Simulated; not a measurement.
# What r²SCAN and CCSD(T) cost for C4H3ClO2

C4H3ClO2 (SMILES O=C1CC(Cl)=CO1) has 10 atoms, and is taken here as neutral and with spin multiplicity 1. A run at the CCSD(T)/def2-SVP level (117 basis functions) took 21 s, on 2 threads of an Intel Xeon.

Neighbour distances: C–Cl 1.72 Å, C–O 1.19 to 1.39 Å, C–C 1.34 to 1.52 Å, C–H 1.09 to 1.10 Å. Single points, computed with an electronic-structure code. Each run used 2 threads of an Intel Xeon.

| Method | Basis | Energy (hartree) | Correlation energy (hartree) | Wall time | Notes |
| --- | --- | --- | --- | --- | --- |
| MP2 | def2-TZVPP (270 functions) | −763.82578 | −1.27011 | 15 s | 11 frozen orbitals |
| CCSD(T) | def2-SVP (117 functions) | −763.12461 | −1.08401 | 21 s | 11 frozen orbitals |

No ratio is drawn from the two times, since the runs differ in settings.

Another geometry was used too. Neighbour distances: C–Cl 1.70 Å, C–O 1.19 to 1.37 Å, C–C 1.33 to 1.52 Å, C–H 1.07 to 1.09 Å. Single point, computed with an electronic-structure code. Settings: def2-SVP (117 functions); no search from other starts. r²SCAN-D4 took 1.9 s on 2 threads of an Intel Xeon. Result: energy −764.29979 hartree.

The CCSD(T)/def2-SVP run was launched with `dft run input.yaml --threads 2 --pin off --max-ram 4350MiB --events-out events.jsonl --progress --plain --runs-dir runs`.

Times are wall-clock times, each measured once on a shared host, where other jobs can slow it. The times of the program are those of a development build of December 2026. Unless noted, its times include a search for a lower state from other starts. Results belong to these settings; their convergence is not shown here.
